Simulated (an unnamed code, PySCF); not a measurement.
# What r²SCAN and CCSD(T) cost for C4H8F

C4H8F (SMILES C[C+](C)CF) has 13 atoms, and is taken here with a charge of +1 and with spin multiplicity 1. A run at the CCSD(T)/def2-SVP level (110 basis functions) needed 14 s in the unnamed code, on 2 threads of an Intel Xeon at 2.7 GHz.

Neighbour distances: C–F 1.36 Å, C–C 1.46 to 1.48 Å, C–H 1.10 to 1.12 Å. Single points, run with the unnamed code. Each run used 2 threads of an Intel Xeon at 2.7 GHz.

| Method | Basis | Energy (hartree) | Correlation energy (hartree) | Wall time | Notes |
| --- | --- | --- | --- | --- | --- |
| MP2 | def2-TZVPP (267 functions) | −256.27864 | −0.90014 | 9.0 s | 5 frozen orbitals |
| CCSD(T) | def2-SVP (110 functions) | −255.87943 | −0.79929 | 14 s | 5 frozen orbitals |

No cost ratio is given, since the runs differ in settings.

Another geometry was used too. Neighbour distances: C–F 1.35 Å, C–C 1.44 to 1.47 Å, C–H 1.09 to 1.10 Å. TDDFT calculation with polarisability, run with PySCF 2.14.0 (with in-house routines). Settings: def2-SVPD (167 functions); density fitting; PBE0 (6 singlets and 2 triplets). Result: lowest singlet excitation 5.10 eV, HOMO–LUMO gap 6.60 eV.

Another geometry was used too. Neighbour distances: C–F 1.35 Å, C–C 1.44 to 1.46 Å, C–H 1.09 to 1.10 Å. Single point, computed with the unnamed code. Settings: def2-SVP (110 functions); no search from other starts. r²SCAN-D4 took 2.1 s on 2 threads of an Intel Xeon at 2.7 GHz. Result: energy −256.43129 hartree.

The CCSD(T)/def2-SVP run was launched with `dft run input.yaml --threads 2 --pin off --max-ram 4350MiB --events-out events.jsonl --progress --plain --runs-dir runs`.

Each time is the wall time of a single run on a host shared with other jobs, which makes it rough. The times of the unnamed code are those of a development build of December 2026. Unless noted, its times include a search for a lower state from other starts. The results hold for the settings shown, and need not be converged.
